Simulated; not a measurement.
# The cost of calculations on C2H8GeOSi

C2H8GeOSi (SMILES O=CC[SiH2][GeH3]) has 13 atoms, and is taken here as neutral and with spin multiplicity 1. A run at the CCSD(T)/def2-SVP level (132 basis functions) finished in 16 s, on 4 threads of an Arm Neoverse V2. Every run below took under a minute.

Neighbour distances include: Ge–Si 2.39 Å, Si–C 1.92 Å, C–O 1.22 Å, C–C 1.50 Å. Single points, run with an electronic-structure code. Hardware for each run: 4 threads of an Arm Neoverse V2.

| Method | Basis | Energy (hartree) | Correlation energy (hartree) | Wall time | Notes |
| --- | --- | --- | --- | --- | --- |
| MP2 | def2-TZVPP (295 functions) | −2520.56722 | −0.95006 | 5.7 s | 17 frozen orbitals |
| CCSD(T) | def2-SVP (132 functions) | −2519.93870 | −0.86831 | 16 s | 17 frozen orbitals |

No ratio is drawn from the two times, since the runs differ in settings.

Another geometry was used too. Neighbour distances include: Ge–Si 2.34 Å, Si–C 1.92 Å, C–O 1.20 Å, C–C 1.47 Å. Single point, computed with an electronic-structure code. Settings: def2-SVP (132 functions); no search from other starts. r²SCAN-D4 took 1.6 s on 4 threads of an Arm Neoverse V2. Result: energy −2522.13990 hartree.

The CCSD(T)/def2-SVP run was launched with `dft run input.yaml --threads 4 --pin off --max-ram 7830MiB --events-out events.jsonl --progress --plain --runs-dir runs`.

Each time is the wall time of a single run on a shared host, where other jobs can slow it. The times of the program are those of a development build of December 2026. Unless noted, its times include a search for a lower state from other starts. The results hold for the settings shown, and need not be converged.
